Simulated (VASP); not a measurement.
# Timings for SrV2P2: PBE and r²SCAN

The system is a crystal of composition SrV2P2. A run at the r²SCAN level (5 atoms, 9×9×9 k mesh) needed 6.8 min in VASP, with 1 MPI rank on an AMD EPYC (Zen 5).

Cell: 5 atoms, space group I4/mmm, edges of 6.941 Å, angles of 148.3°, 148.3° and 45.4°, 18.37 Å³ per atom. Single point with forces, stress and populations, computed with VASP 6.6.1. Settings: plane waves to 520 eV with PAW (P, Sr_sv, V_sv); a 14×14×14 k mesh; spin-polarised. PBE took 14 min with 4 MPI ranks on an Intel Xeon 6975P-C (Granite Rapids). Result: no gap, pressure 0.2 GPa.

A busy host probably lengthened the run of PBE.

Another cell: 5 atoms, space group I4/mmm, edges of 3.943, 3.943 and 5.500 Å, angles of 69°, 69° and 90°, 14.74 Å³ per atom. Single point with forces and stress, run with VASP 6.6.1. Settings: plane waves to 550 eV with PAW (P, Sr_sv, V_sv); a 9×9×9 k mesh; no spin polarisation. r²SCAN took 6.8 min with 1 MPI rank on an AMD EPYC (Zen 5). Result: no gap, pressure 24.0 GPa, largest force 1.035 eV/Å.

The forces show that the atoms are well away from equilibrium. The time of r²SCAN includes a first step with PBE, which took 91 s.

Each step of the r²SCAN run was launched with `mpirun -np 1 vasp_std > vasp.out`.

Times are wall-clock times, each measured once on a host shared with other jobs, which makes it rough. The results hold for the settings shown, and need not be converged.
